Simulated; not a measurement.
# What r²SCAN and PBE0 cost for C3H11BOSi

C3H11BOSi (SMILES BC[SiH](C)OC) has 17 atoms, and is taken here as neutral and with spin multiplicity 3, which need not be its ground state. A run at the PBE0/def2-SVPD level (215 basis functions) finished in 84 s, on 2 threads of an Intel Xeon at 2.5 GHz (Skylake/Cascade Lake).

Neighbour distances include: Si–O 1.67 Å, Si–C 1.87 to 1.91 Å, C–O 1.41 Å, B–C 1.54 Å. Single point, run with an electronic-structure code. Settings: def2-SVPD (215 functions); unrestricted. PBE0 took 84 s on 2 threads of an Intel Xeon at 2.5 GHz (Skylake/Cascade Lake). Result: energy −509.71761 hartree.

Another geometry was used too. Neighbour distances include: Si–O 1.63 Å, Si–C 1.89 to 1.92 Å, C–O 1.40 Å, B–C 1.54 Å. Single point, computed with an electronic-structure code. Settings: def2-SVP (143 functions); unrestricted; no search from other starts. r²SCAN-D4 took 22 s on 2 threads of an Intel Xeon at 2.5 GHz (Skylake/Cascade Lake). Result: energy −509.93925 hartree.

The PBE0/def2-SVPD run was launched with `dft run input.yaml --threads 2 --pin off --max-ram 5220MiB --events-out events.jsonl --progress --plain --runs-dir runs`.

Times are wall-clock times, each measured once on a shared host, where other jobs can slow it. The program was a development build of December 2026, and later builds may differ in speed. Unless noted, its times include a search for a lower state from other starts. Results belong to these settings; their convergence is not shown here.
